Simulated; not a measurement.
# The cost of calculations on C6H15F3InP

C6H15F3InP has 26 atoms, and is taken here with a charge of −1 and with spin multiplicity 2. A run at the B3LYP-D4/ANO-RCC-VTZP level (582 basis functions) needed 41 s, on one NVIDIA H100 GPU and 11 threads of an AMD EPYC 7R13 (Zen 3).

Neighbour distances include: In–P 2.58 Å, In–F 1.97 Å, C–P 1.82 Å, C–C 1.52 Å. Single points, run with an electronic-structure code. Settings: unrestricted. Each run used one NVIDIA H100 GPU and 11 threads of an AMD EPYC 7R13 (Zen 3).

| Method | Basis | Energy (hartree) | Wall time | Notes |
| --- | --- | --- | --- | --- |
| B3LYP-D4 | ANO-RCC-VTZP (582 functions) | −6761.20412 | 41 s |  |
| revPBE0-D3(BJ) | def2-mTZVPP (324 functions) | −1068.79009 | 6.0 s | core potential; also forces |

No cost ratio is given, since the runs differ in settings.

The B3LYP-D4/ANO-RCC-VTZP run was launched with `dft run in.yaml --threads 11 --pin off --events-out ev --progress --plain --max-ram 174080MiB --backend cuda --devices 0, --max-vram 75GiB`.

Each time is the wall time of a single run on a host shared with other jobs, which makes it rough. The times of the program are those of a development build of December 2026. Unless noted, its times include a search for a lower state from other starts. Results belong to these settings; their convergence is not shown here.
